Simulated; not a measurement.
# Timings for Al2SiNH7: HF and r²SCAN

Al2SiNH7 has 11 atoms, and is taken here as neutral and with spin multiplicity 1. A run at the r²SCAN-D4/def2-SVP level (103 basis functions) needed 1.1 s, on 2 threads of an Intel Xeon 6975P-C (Granite Rapids).

Neighbour distances include: Al–Si 2.49 Å, Al–Al 2.61 Å, Al–N 1.81 to 1.82 Å, Si–H 1.49 Å. Single points, computed with an electronic-structure code. Hardware for each run: 2 threads of an Intel Xeon 6975P-C (Granite Rapids).
- r²SCAN-D4 (def2-SVP, 103 functions; no search from other starts): 1.1 s; energy −832.88594 hartree, HOMO–LUMO gap 1.69 eV
- HF (STO-3G, 39 functions): 0.12 s; energy −821.37926 hartree

No cost ratio is given, since the runs differ in settings.

The r²SCAN-D4/def2-SVP run was launched with `dft run input.yaml --threads 2 --pin off --max-ram 4350MiB --events-out events.jsonl --progress --plain --runs-dir runs`.

Times are wall-clock times, each measured once on a host shared with other jobs, which makes it rough. The times of the program are those of a development build of December 2026. Unless noted, its times include a search for a lower state from other starts. Results belong to these settings; their convergence is not shown here.
